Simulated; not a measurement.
# Na6O2 at 7 levels of theory: results, times and hardware

Na6O2 has 8 atoms, and is taken here as neutral and with spin multiplicity 1. A run at the CCSD(T)/def2-SVP level (118 basis functions) needed 32 s, on 4 threads of an Intel Xeon Platinum 8259CL (Cascade Lake), building on an earlier run. Every run below took under a minute.

Neighbour distances: Na–Na 2.76 to 3.61 Å, Na–O 2.06 to 2.22 Å. Single points, run with an electronic-structure code. Settings: no search from other starts; started from an earlier run. Each one ran with 4 threads of an Intel Xeon Platinum 8259CL (Cascade Lake).

| Method | Basis | Energy (hartree) | Correlation energy (hartree) | HOMO–LUMO gap (eV) | Dipole (D) | Wall time | Notes |
| --- | --- | --- | --- | --- | --- | --- | --- |
| PBE-D4 | def2-TZVP (254 functions) | −1123.55718 | – | 0.99 | 1.06 | 5.5 s | also forces |
| r²SCAN-D4 | def2-TZVP (254 functions) | −1124.14049 | – | 1.11 | – | 7.5 s |  |
| B3LYP-D4 | def2-TZVP (254 functions) | −1124.47997 | – | 1.64 | – | 7.5 s |  |
| PBE0-D4 | def2-TZVP (254 functions) | −1123.61317 | – | 1.83 | – | 7.5 s |  |
| r²SCANh-D4 | def2-TZVP (254 functions) | −1124.10604 | – | 1.43 | – | 10 s |  |
| MP2 | def2-TZVP (254 functions) | −1122.56917 | −1.60229 | – | – | 9.5 s | 8 frozen orbitals |
| CCSD(T) | def2-SVP (118 functions) | −1120.94916 | −0.51356 | – | – | 32 s | 8 frozen orbitals |

No ratio to PBE-D4/def2-TZVP is drawn for the higher levels, since the runs differ in settings.

The CCSD(T)/def2-SVP run was launched with `dft run in.yaml --threads 4 --pin off --events-out ev --progress --plain --max-ram 4787MiB`.

Each time is the wall time of a single run on a shared host, where other jobs can slow it. The times of the program are those of a development build of December 2026. Results belong to these settings; their convergence is not shown here.
